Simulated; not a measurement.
# How long does revPBE0 take for CH6BGaSe?

CH6BGaSe has 10 atoms, and is taken here with a charge of +1 and with spin multiplicity 2. A run at the revPBE0/x2c-TZVPPall level (242 basis functions) took 8.5 s, on 4 threads of an Intel Xeon Platinum 8488C (Sapphire Rapids).

Neighbour distances include: Ga–Se 2.32 Å, C–Se 1.96 Å, Ga–B 2.07 Å, Ga–H 1.57 Å. Single point, run with an electronic-structure code. Settings: x2c-TZVPPall (242 functions); unrestricted. revPBE0 took 8.5 s on 4 threads of an Intel Xeon Platinum 8488C (Sapphire Rapids). Result: energy −4439.73181 hartree.

Another geometry was used too. Neighbour distances include: Ga–Se 2.18 Å, C–Se 1.70 Å, Ga–B 2.32 Å, Ga–H 1.51 Å. The geometry need not be a minimum. Single point with forces, run with an electronic-structure code. Settings: def2-TZVPD (239 functions); unrestricted. ωB97X-V took 56 s on 4 threads of an Intel Xeon Platinum 8488C (Sapphire Rapids). Result: energy −4392.08362 hartree.

The revPBE0/x2c-TZVPPall run was launched with `dft run in.yaml --threads 4 --pin off --events-out ev --progress --plain --max-ram 10444MiB`.

Times are wall-clock times, each measured once on a host shared with other jobs, which makes it rough. The program was a development build of December 2026, and later builds may differ in speed. Unless noted, its times include a search for a lower state from other starts. Results belong to these settings; their convergence is not shown here.
